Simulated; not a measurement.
# How long does r²SCAN take for C2H3Si2?

C2H3Si2 has 7 atoms, and is taken here with a charge of −1 and with spin multiplicity 1. A run at the r²SCAN-D4/def2-SVPD level (112 basis functions) finished in 3.6 s, on 2 threads of an Intel Xeon at 2.5 GHz (Skylake/Cascade Lake).

Neighbour distances: Si–Si 2.30 Å, Si–C 1.89 to 1.90 Å, C–C 1.34 Å, C–H 1.10 Å. No bond of normal length joins C2H2Si2 and H, which come within 2.08 Å. Single points, computed with an electronic-structure code. Each one ran with 2 threads of an Intel Xeon at 2.5 GHz (Skylake/Cascade Lake).

| Method | Basis | Energy (hartree) | HOMO–LUMO gap (eV) | Wall time | Notes |
| --- | --- | --- | --- | --- | --- |
| r²SCAN-D4 | def2-SVPD (112 functions) | −656.55687 | 1.33 | 3.6 s | no search from other starts |
| HF | STO-3G (31 functions) | −647.37482 | – | 0.43 s |  |

No cost ratio is given, since the runs differ in settings. The highest filled level lies above zero in at least one run, where the extra charge is then held only by the finite basis.

The r²SCAN-D4/def2-SVPD run was launched with `dft run input.yaml --threads 2 --pin off --max-ram 4350MiB --events-out events.jsonl --progress --plain --runs-dir runs`.

Each time is the wall time of a single run on a shared host, where other jobs can slow it. The times of the program are those of a development build of December 2026. Unless noted, its times include a search for a lower state from other starts. The results hold for the settings shown, and need not be converged.
